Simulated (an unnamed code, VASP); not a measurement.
# What PBE and r²SCAN cost for Li2CrSiO4

The system is a periodic cell of composition Li2CrSiO4. A run at the r²SCAN level (24 atoms, 5×5×2 k mesh) finished in 9.1 min in the unnamed code, on 1 thread of an Arm Neoverse V1. Every run below took under ten minutes.

Cell: 24 atoms, space group P3_121, edges of 5.102, 5.102 and 11.712 Å, angles of 90°, 90° and 120°, 11.00 Å³ per atom. Single points with forces, stress, populations, fields on a grid and field gradients, run with the unnamed code. Settings: a 5×5×2 k mesh; spin-polarised. Each run used 1 thread of an Arm Neoverse V1.

| Method | Basis | Gap (eV) | Pressure (GPa) | Largest force (eV/Å) | Net moment (μB) | Wall time | Notes |
| --- | --- | --- | --- | --- | --- | --- | --- |
| PBE+U | PAW, 420 eV | 3.11 | −1.2 | 0.094 | 4.00 | 6.7 min | U = 3.5 eV on Cr |
| r²SCAN | PAW, 500 eV | 2.08 | −6.5 | 0.480 | 4.00 | 9.1 min |  |

No cost ratio is given, since the runs differ in settings.

The cell is the same as above. Single point with forces, stress, populations and field gradients, run with VASP 6.6.1. Settings: plane waves to 720 eV with PAW (Cr_pv, Li_sv, O, Si); a 5×5×2 k mesh; spin-polarised; r²SCAN on one NVIDIA H100 GPU and 4 MPI ranks on an AMD EPYC 7R13 (Zen 3). Result: gap 1.95 eV, pressure −6.4 GPa, largest force 0.423 eV/Å, net moment 12.00 μB.

The r²SCAN (unnamed code) run was launched with `dft run input.yaml --threads 1 --pin off --max-ram 3072MiB --backend cpu --events-out ev --progress --plain --runs-dir out`.

Each time is the wall time of a single run on a shared host, where other jobs can slow it. The times of the unnamed code are those of a development build of December 2026. With spin, its times can include a search for a lower state. Gaps are read on the k mesh, which can miss the band edges. The results hold for the settings shown, and need not be converged.
